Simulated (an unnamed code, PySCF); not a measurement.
# How long does PBE0 take for C5H6Si?

C5H6Si (SMILES C#CC1([SiH3])C=C1) has 12 atoms, and is taken here as neutral and with spin multiplicity 1. An NMR calculation at the PBE0/pcSseg-1 level (139 basis functions) took 25 s in PySCF, on 1 thread of an Arm Neoverse N1.

Neighbour distances: Si–C 1.90 Å, C–C 1.20 to 1.52 Å, Si–H 1.46 to 1.47 Å, C–H 1.05 to 1.06 Å. Single points, computed with the unnamed code. Each one ran with 2 threads of an Intel Xeon at 2.7 GHz.

| Method | Basis | Energy (hartree) | Notes |
| --- | --- | --- | --- |
| r²SCAN-D4 | def2-SVP (118 functions) | −483.07110 | no search from other starts |
| HF | STO-3G (40 functions) | −475.90414 |  |

Neighbour distances: Si–C 1.90 Å, C–C 1.20 to 1.52 Å, Si–H 1.46 to 1.47 Å, C–H 1.05 to 1.06 Å. NMR calculation with field gradients, run with PySCF 2.14.0 (with in-house routines). Settings: pcSseg-1 (139 functions); density fitting. PBE0 took 25 s on 1 thread of an Arm Neoverse N1. Result: mean C shielding 105.3 ppm, mean H shielding 27.08 ppm, HOMO–LUMO gap 6.74 eV.

The r²SCAN-D4/def2-SVP run was launched with `dft run input.yaml --threads 2 --pin off --max-ram 4350MiB --events-out events.jsonl --progress --plain --runs-dir runs`.

Each time is the wall time of a single run on a shared host, where other jobs can slow it. The results hold for the settings shown, and need not be converged.
